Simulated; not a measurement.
# B3SbP2: results and run times by method

The system is a crystal of composition B3SbP2. A run at the HSE06 level (6 atoms, 6×6×6 k mesh) took 2.4 min, on 4 threads of an Arm Neoverse V2. Every run below took under five minutes.

Cell: 6 atoms, space group I-4m2, edges of 7.596 Å, angles of 154.4°, 154.4° and 36.5°, 13.61 Å³ per atom. Single points with forces, stress and bands on a path, computed with an electronic-structure code. Settings: no spin polarisation. Hardware for each run: 4 threads of an Arm Neoverse V2.

| Method | Basis | k mesh | Gap (eV) | Pressure (GPa) | Largest force (eV/Å) | Wall time | Notes |
| --- | --- | --- | --- | --- | --- | --- | --- |
| PBE | PAW, 420 eV | 10×10×10 | 0.51 | 1.3 | 0.103 | 8.5 s | also fields on a grid |
| r²SCAN | PAW, 500 eV | 10×10×10 | 0.63 | 0.0 | 0.002 | 9.7 s |  |
| HSE06 | PAW, 420 eV | 6×6×6 | 1.15 | −1.5 | 0.043 | 2.4 min | also fields on a grid |
| PBE0 | PAW, 420 eV | 6×6×6 | 1.83 | −1.6 | 0.053 | 2.4 min |  |

No ratio to PBE is drawn for r²SCAN, HSE06 or PBE0, since the runs differ in settings.

Starting cell: 6 atoms, space group I-4m2, edges of 7.620 Å, angles of 154.4°, 154.4° and 36.5°, 13.73 Å³ per atom. Relaxation of cell and atoms, run with an electronic-structure code. Settings: plane waves to 500 eV with PAW; a 10×10×10 k mesh; no spin polarisation. r²SCAN took 30 s on 4 threads of an Arm Neoverse V2. Result: relaxed volume 13.61 Å³/atom, gap 0.63 eV.

The HSE06 run was launched with `dft run input.yaml --threads 4 --pin off --max-ram 6451MiB --backend cpu --events-out ev --progress --plain --runs-dir out`.

Each time is the wall time of a single run on a shared host, where other jobs can slow it. The times of the program are those of a development build of December 2026. Gaps are read on the k mesh, which can miss the band edges. Results belong to these settings; their convergence is not shown here.
